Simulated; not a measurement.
Hf15CuSi16O64 at 2 levels of theory: results, times and hardware

The system is a supercell of composition Hf15CuSi16O64 with a charge of −1 per cell. A run at the r²SCAN level (96 atoms, 1×1×1 k mesh) took 6.2 s, on one NVIDIA H100 GPU and 4 threads of an AMD EPYC 7R13 (Zen 3). Every run below took under ten seconds.

Cell: 96 atoms, edges of 11.159 Å, angles of 106.9°, 106.9° and 114.8°, 11.07 Å³ per atom. Single points with forces, computed with an electronic-structure code. Settings: a 1×1×1 k mesh; spin-polarised; total moment held. Each one ran with one NVIDIA H100 GPU and 4 threads of an AMD EPYC 7R13 (Zen 3).

Method  Basis                         Gap (eV)  Largest force (eV/Å)  Net moment (μB)  Wall time  Notes
PBE     PAW (an earlier set), 420 eV  0.27      0.013                 2.00             3.3 s      started from an earlier run
r²SCAN  PAW (an earlier set), 500 eV  0.53      0.389                 2.00             6.2 s

No ratio is drawn from the two times, since the runs differ in settings.

Times are wall-clock times, each measured once on a host shared with other jobs, which makes it rough. Other jobs may have used the GPU too. The program was a development build of December 2026, and later builds may differ in speed. With spin, its times can include a search for a lower state. Gaps lie between the cell's highest filled and lowest empty level on the k mesh. The 1×1×1 mesh is coarse, and a denser one would cost more. The results hold for the settings shown, and need not be converged.
